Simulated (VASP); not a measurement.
Al3 at 2 levels of theory: results, times and hardware

The system is a slab of composition Al3. A run at the r²SCAN level (3 atoms, 10×10×1 k mesh) needed 3.0 min in VASP, with 1 MPI rank on an Intel Xeon Platinum 8259CL (Cascade Lake). Every run below took under five minutes.

Cell: 3 atoms, edges of 2.823, 2.823 and 17.992 Å, angles of 90°. Single points with forces and stress, run with VASP 6.6.1. Settings: a 10×10×1 k mesh; no spin polarisation. Each run used 1 MPI rank on an Intel Xeon Platinum 8259CL (Cascade Lake).

Method  Basis             Gap (eV)  Largest force (eV/Å)  Wall time  Notes
PBEsol  PAW (Al), 400 eV  none      0.084                 52 s
r²SCAN  PAW (Al), 520 eV  none      0.029                 3.0 min    also fields on a grid

No cost ratio is given, since the runs differ in settings. The time of r²SCAN includes a first step with PBE, which took 25 s.

Each step of the r²SCAN run was launched with:
    mpirun -np 1 vasp_std > vasp.out

Each time is the wall time of a single run on a shared host, where other jobs can slow it. The results hold for the settings shown, and need not be converged.
